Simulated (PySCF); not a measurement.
# C5H6F3OP at 2 levels of theory: results, times and hardware

C5H6F3OP (SMILES C=CC1CP1(=O)C(F)(F)F) has 16 atoms, and is taken here as neutral and with spin multiplicity 1. An NMR calculation at the PBE0/pcSseg-1 level (207 basis functions) took 36 s in PySCF, on 1 thread of an Arm Neoverse V2. Every run below took under five minutes.

Neighbour distances include: P–O 1.49 Å, C–P 1.78 to 1.88 Å, C–F 1.33 to 1.34 Å, C–C 1.34 to 1.57 Å. TDDFT calculation with polarisability, computed with PySCF 2.14.0 (with in-house routines). Settings: def2-SVPD (264 functions); density fitting; continuum solvent, dimethylsulfoxide. CAM-B3LYP (6 singlets) took 86 s on 1 thread of an Arm Neoverse V2. Result: lowest singlet excitation 5.82 eV, HOMO–LUMO gap 8.97 eV.

The geometry is the same as above. NMR calculation, computed with PySCF 2.14.0 (with in-house routines). Settings: pcSseg-1 (207 functions); density fitting; continuum solvent, water. PBE0 took 36 s on 1 thread of an Arm Neoverse V2. Result: mean C shielding 94.7 ppm, mean H shielding 27.03 ppm, HOMO–LUMO gap 6.70 eV.

Times are wall-clock times, each measured once on a shared host, where other jobs can slow it. Results belong to these settings; their convergence is not shown here.
